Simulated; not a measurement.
# The cost of calculations on C3H5AlO

C3H5AlO (SMILES C1=[CH][AlH][CH2]O1) has 10 atoms, and is taken here as neutral and with spin multiplicity 1. A run at the CCSD(T)/def2-TZVPP level (236 basis functions) took 8.8 min, on 2 threads of an Arm Neoverse V1. Every run below took under ten minutes.

Neighbour distances include: Al–C 1.89 to 1.98 Å, C–O 1.34 to 1.45 Å, C–C 1.35 Å, Al–H 1.58 Å. Single points, run with an electronic-structure code. Each run used 2 threads of an Arm Neoverse V1.

| Method | Basis | Energy (hartree) | Correlation energy (hartree) | HOMO–LUMO gap (eV) | Dipole (D) | Wall time | Notes |
| --- | --- | --- | --- | --- | --- | --- | --- |
| LDA | def2-TZVPP (236 functions) | −432.34655 | – | 3.75 | – | 1.9 s |  |
| revPBE-D4 | def2-TZVPP (236 functions) | −434.93624 | – | 3.81 | – | 3.1 s |  |
| B97M-V | def2-TZVPP (236 functions) | −434.94839 | – | 4.15 | – | 16 s |  |
| r²SCAN-D4 | def2-TZVPP (236 functions) | −434.88920 | – | 4.24 | 0.47 | 8.0 s | also forces |
| CAM-B3LYP-D4 | def2-TZVPP (236 functions) | −434.94226 | – | 7.84 | – | 5.5 s |  |
| HSE06-D4 | def2-TZVPP (236 functions) | −434.67314 | – | 4.89 | – | 4.9 s |  |
| PBE0-D4 | def2-TZVPP (236 functions) | −434.68970 | – | 5.65 | – | 4.4 s |  |
| PBE-QIDH | def2-TZVPP (236 functions) | −434.56253 | – | – | – | 8.5 s | 9 frozen orbitals |
| MP2 | def2-QZVPP (448 functions) | −434.19671 | −0.84696 | – | – | 33 s | 9 frozen orbitals |
| RPA@PBE | def2-TZVPP (236 functions) | −434.57084 | −1.29616 | – | – | 12 s | 9 frozen orbitals |
| CCSD(T) | def2-TZVPP (236 functions) | −434.19421 | −0.86011 | – | – | 8.8 min | 9 frozen orbitals |

On like hardware and at like settings, PBE-QIDH/def2-TZVPP took about 4.6 times as long as LDA/def2-TZVPP, RPA@PBE/def2-TZVPP about 6.2 times and CCSD(T)/def2-TZVPP about 280 times. No ratio to LDA/def2-TZVPP is drawn for r²SCAN-D4/def2-TZVPP or MP2/def2-QZVPP, since the runs differ in settings.

The CCSD(T)/def2-TZVPP run was launched with `dft run in.yaml --threads 2 --pin off --events-out ev --progress --plain --max-ram 4352MiB`.

Times are wall-clock times, each measured once on a shared host, where other jobs can slow it. The program was a development build of December 2026, and later builds may differ in speed. Unless noted, its times include a search for a lower state from other starts. The results hold for the settings shown, and need not be converged.
